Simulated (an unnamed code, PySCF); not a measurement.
# How long does PBE0 take for C5H5NO2Si?

C5H5NO2Si (SMILES N#Cc1ccc(O[SiH3])o1) has 14 atoms, and is taken here as neutral and with spin multiplicity 1. An NMR calculation at the PBE0/pcSseg-1 level (185 basis functions) took 24 s in PySCF, on 1 thread of an Intel Xeon 6975P-C (Granite Rapids).

Neighbour distances include: Si–O 1.66 Å, C–O 1.31 to 1.37 Å, C–N 1.15 Å, C–C 1.37 to 1.41 Å. Single points, computed with the unnamed code. Hardware for each run: 4 threads of an Arm Neoverse V2.

| Method | Basis | Energy (hartree) | Notes |
| --- | --- | --- | --- |
| r²SCAN-D4 | def2-SVP (155 functions) | −687.58274 | no search from other starts |
| HF | STO-3G (54 functions) | −676.94769 |  |

Neighbour distances include: Si–O 1.66 Å, C–O 1.31 to 1.37 Å, C–N 1.15 Å, C–C 1.37 to 1.41 Å. NMR calculation with field gradients and fields on a grid, computed with PySCF 2.14.0 (with in-house routines). Settings: pcSseg-1 (185 functions); density fitting. PBE0 took 24 s on 1 thread of an Intel Xeon 6975P-C (Granite Rapids). Result: mean C shielding 60.0 ppm, mean H shielding 26.03 ppm, HOMO–LUMO gap 5.58 eV.

The r²SCAN-D4/def2-SVP run was launched with `dft run input.yaml --threads 4 --pin off --max-ram 7830MiB --events-out events.jsonl --progress --plain --runs-dir runs`.

Times are wall-clock times, each measured once on a host shared with other jobs, which makes it rough. Results belong to these settings; their convergence is not shown here.
